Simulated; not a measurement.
# What PBE and r²SCAN cost for ScIn

The system is a crystal of composition ScIn. A relaxation of cell and atoms at the r²SCAN level (2 atoms, 18×18×12 k mesh) needed 4.4 min, on 1 thread of an Arm Neoverse V2.

Starting cell: 2 atoms, space group P4/mmm, edges of 3.195, 3.195 and 4.380 Å, angles of 90°, 22.35 Å³ per atom. Relaxations of cell and atoms, computed with an electronic-structure code. Further output: populations. Settings: spin-polarised.
- PBE (plane waves to 420 eV with PAW; 18×18×12 mesh; also fields on a grid): 3.5 min on 1 thread of an Arm Neoverse V1; relaxed volume 22.62 Å³/atom, no gap, net moment 0.38 μB
- PBEsol (plane waves to 420 eV with PAW; 14×14×10 mesh): 2.1 min on 1 thread of an Arm Neoverse V1; relaxed volume 21.56 Å³/atom, no gap, net moment 0.36 μB
- r²SCAN (plane waves to 500 eV with PAW; 18×18×12 mesh): 4.4 min on 1 thread of an Arm Neoverse V2; relaxed volume 22.26 Å³/atom, no gap, net moment 0.47 μB

No ratio to PBE is drawn for r²SCAN, since the runs differ in hardware and settings.

The r²SCAN run was launched with `dft run input.yaml --threads 1 --pin off --max-ram 2560MiB --backend cpu --events-out ev --progress --plain --runs-dir out`.

Times are wall-clock times, each measured once on a host shared with other jobs, which makes it rough. The program was a development build of December 2026, and later builds may differ in speed. With spin, its times can include a search for a lower state. Some runs may not have reached the lowest state. Results belong to these settings; their convergence is not shown here.
